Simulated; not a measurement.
# How long does r²SCAN take for Al2N2H4?

Al2N2H4 (SMILES [NH2][Al+][N-][AlH2]) has 8 atoms, and is taken here as neutral and with spin multiplicity 1. A run at the r²SCAN-D4/def2-SVP level (84 basis functions) finished in 4.2 s, on 2 threads of an AMD EPYC (Zen 3).

Neighbour distances: Al–N 1.71 to 1.78 Å, Al–H 1.55 Å, N–H 1.02 Å. Single points, run with an electronic-structure code. Each one ran with 2 threads of an AMD EPYC (Zen 3).

| Method | Basis | Energy (hartree) | HOMO–LUMO gap (eV) | Wall time | Notes |
| --- | --- | --- | --- | --- | --- |
| r²SCAN-D4 | def2-SVP (84 functions) | −596.42930 | 3.00 | 4.2 s | no search from other starts |
| HF | STO-3G (32 functions) | −587.76418 | – | 0.65 s |  |

No ratio is drawn from the two times, since the runs differ in settings.

The r²SCAN-D4/def2-SVP run was launched with `dft run input.yaml --threads 2 --pin off --max-ram 4350MiB --events-out events.jsonl --progress --plain --runs-dir runs`.

Each time is the wall time of a single run on a shared host, where other jobs can slow it. The program was a development build of December 2026, and later builds may differ in speed. Unless noted, its times include a search for a lower state from other starts. Results belong to these settings; their convergence is not shown here.
